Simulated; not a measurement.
# Timings for CH2AlISi: HF and r²SCAN

CH2AlISi (SMILES C=[Si-][Al+][I]) has 6 atoms, and is taken here as neutral and with spin multiplicity 1. A run at the r²SCAN-D4/def2-SVP level (86 basis functions) needed 3.6 s, on 1 thread of an Arm Neoverse V1. Every run below took under ten seconds.

Neighbour distances: Al–I 2.62 Å, Al–Si 2.49 Å, Si–C 1.77 Å, C–H 1.08 Å. Single points, computed with an electronic-structure code. Each run used 1 thread of an Arm Neoverse V1.
- r²SCAN-D4 (def2-SVP, 86 functions; no search from other starts; core potential): 3.6 s; energy −868.71847 hartree
- HF (STO-3G, 52 functions): 0.68 s; energy −7413.77339 hartree

No cost ratio is given, since the runs differ in settings.

The r²SCAN-D4/def2-SVP run was launched with `dft run input.yaml --threads 1 --pin off --max-ram 2610MiB --events-out events.jsonl --progress --plain --runs-dir runs`.

Times are wall-clock times, each measured once on a shared host, where other jobs can slow it. The program was a development build of December 2026, and later builds may differ in speed. Unless noted, its times include a search for a lower state from other starts. The results hold for the settings shown, and need not be converged.
